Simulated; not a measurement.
# The cost of calculations on C3H3BrS

C3H3BrS (SMILES CC1=C(Br)S1) has 8 atoms, and is taken here as neutral and with spin multiplicity 1. A run at the CCSD(T)/def2-TZVPP level (225 basis functions) took 2.6 min, on 4 threads of an Arm Neoverse V1. Every run below took under five minutes.

Neighbour distances: C–Br 1.83 Å, C–S 1.81 to 1.87 Å, C–C 1.28 to 1.46 Å, C–H 1.09 Å. Single points, computed with an electronic-structure code. Each one ran with 4 threads of an Arm Neoverse V1.

| Method | Basis | Energy (hartree) | Correlation energy (hartree) | HOMO–LUMO gap (eV) | Dipole (D) | Wall time | Notes |
| --- | --- | --- | --- | --- | --- | --- | --- |
| LDA | def2-TZVPP (225 functions) | −3082.44076 | – | 2.35 | – | 1.8 s |  |
| revPBE-D4 | def2-TZVPP (225 functions) | −3088.14130 | – | 2.40 | – | 2.2 s |  |
| B97M-V | def2-TZVPP (225 functions) | −3087.87673 | – | 2.83 | – | 10 s |  |
| r²SCAN-D4 | def2-TZVPP (225 functions) | −3088.32518 | – | 2.68 | 2.74 | 5.5 s | also forces |
| CAM-B3LYP-D4 | def2-TZVPP (225 functions) | −3088.50645 | – | 6.98 | – | 3.9 s |  |
| HSE06-D4 | def2-TZVPP (225 functions) | −3087.85634 | – | 3.72 | – | 3.8 s |  |
| PBE0-D4 | def2-TZVPP (225 functions) | −3087.86606 | – | 4.51 | – | 3.5 s |  |
| B2PLYP | def2-TZVPP (225 functions) | −3087.82132 | – | – | – | 6.0 s | 17 frozen orbitals |
| MP2 | def2-QZVPP (420 functions) | −3086.60925 | −1.29503 | – | – | 28 s | 17 frozen orbitals |
| RPA@PBE | def2-TZVPP (225 functions) | −3086.64914 | −1.45772 | – | – | 5.5 s | 17 frozen orbitals |
| CCSD(T) | def2-TZVPP (225 functions) | −3086.25307 | −1.00472 | – | – | 2.6 min | 17 frozen orbitals |

At the same numerical settings on the same kind of machine, B2PLYP/def2-TZVPP took about 3.3 times as long as LDA/def2-TZVPP, RPA@PBE/def2-TZVPP about 3.0 times and CCSD(T)/def2-TZVPP about 86 times. No ratio to LDA/def2-TZVPP is drawn for r²SCAN-D4/def2-TZVPP or MP2/def2-QZVPP, since the runs differ in settings.

The CCSD(T)/def2-TZVPP run was launched with `dft run in.yaml --threads 4 --pin off --events-out ev --progress --plain --max-ram 10444MiB`.

Each time is the wall time of a single run on a shared host, where other jobs can slow it. The program was a development build of December 2026, and later builds may differ in speed. Unless noted, its times include a search for a lower state from other starts. The results hold for the settings shown, and need not be converged.
